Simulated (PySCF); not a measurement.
# CHAgNO at 6 levels of theory: results, times and hardware

CHAgNO has 5 atoms, and is taken here with a charge of +1 and with spin multiplicity 1. A run at the B3LYP-D3(BJ)/def2-TZVP level (139 basis functions) finished in 3.2 s in PySCF, on 1 thread of an Arm Neoverse V2.

Neighbour distances: Ag–O 2.36 Å, C–O 1.31 Å, C–N 1.16 Å, O–H 0.98 Å. Single points, run with PySCF 2.14.0 (with in-house routines). Settings: def2-TZVP (139 functions); density fitting; core potential. Each run used 1 thread of an Arm Neoverse V2.

| Method | Energy (hartree) | HOMO–LUMO gap (eV) | Wall time |
| --- | --- | --- | --- |
| BLYP-D3(BJ) | −315.35706 | 1.72 | 6.7 s |
| BP86-D3(BJ) | −315.51940 | 1.96 | 7.0 s |
| HF | −313.68302 | 11.38 | 1.1 s |
| B3LYP-D3(BJ) | −315.46982 | 3.75 | 3.2 s |
| HSE06 | −315.23097 | 3.67 | 8.0 s |
| PBE0-D3(BJ) | −315.22168 | 4.49 | 2.8 s |

With matching settings and hardware, HSE06 took about 1.2 times as long as BLYP-D3(BJ). No ratio to BLYP-D3(BJ) is drawn for PBE0-D3(BJ), because of a very short run.

Each time is the wall time of a single run on a shared host, where other jobs can slow it. The results hold for the settings shown, and need not be converged.
